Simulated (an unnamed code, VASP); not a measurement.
Na3OF: results and run times by method

The system is a crystal of composition Na3OF. A run at the HSE06 level (5 atoms, 4×4×4 k mesh) needed 7.8 s in the unnamed code, on 4 threads of an Arm Neoverse V2.

Cell: 5 atoms, space group Pm-3m, edges of 4.347 Å, angles of 90°, 16.43 Å³ per atom. Single points with forces and stress, run with the unnamed code. Settings: no spin polarisation.

Method  Basis        k mesh  Gap (eV)  Pressure (GPa)  Wall time  Hardware                    Notes
PBE     PAW, 420 eV  4×4×4   2.01      1.6             0.44 s     4 threads, Arm Neoverse V2
r²SCAN  PAW, 500 eV  6×6×6   2.48      0.0             3.1 s      2 threads, Arm Neoverse V2  also bands on a path
HSE06   PAW, 420 eV  4×4×4   3.47      0.3             7.8 s      4 threads, Arm Neoverse V2

No ratio to PBE is drawn for r²SCAN or HSE06, because of different hardware or settings or a very short run. From PBE to HSE06 the gap goes from 2.01 to 3.47 eV.

Starting cell: 5 atoms, space group Pm-3m, edges of 4.358 Å, angles of 90°, 16.55 Å³ per atom. Relaxation of cell and atoms, computed with VASP 6.6.1. Settings: plane waves to 600 eV with PAW (F, Na_pv, O); a 6×6×6 k mesh; no spin polarisation; r²SCAN+rVV10. Result: relaxed volume 16.19 Å³/atom, gap 2.38 eV.

r²SCAN+rVV10 includes a first step with PBE.

The HSE06 run was launched with:
    dft run input.yaml --threads 4 --pin off --max-ram 4608MiB --backend cpu --events-out ev --progress --plain --runs-dir out

Times are wall-clock times, each measured once on a shared host, where other jobs can slow it. The times of the unnamed code are those of a development build of December 2026. Gaps are read on the k mesh, which can miss the band edges. Results belong to these settings; their convergence is not shown here.
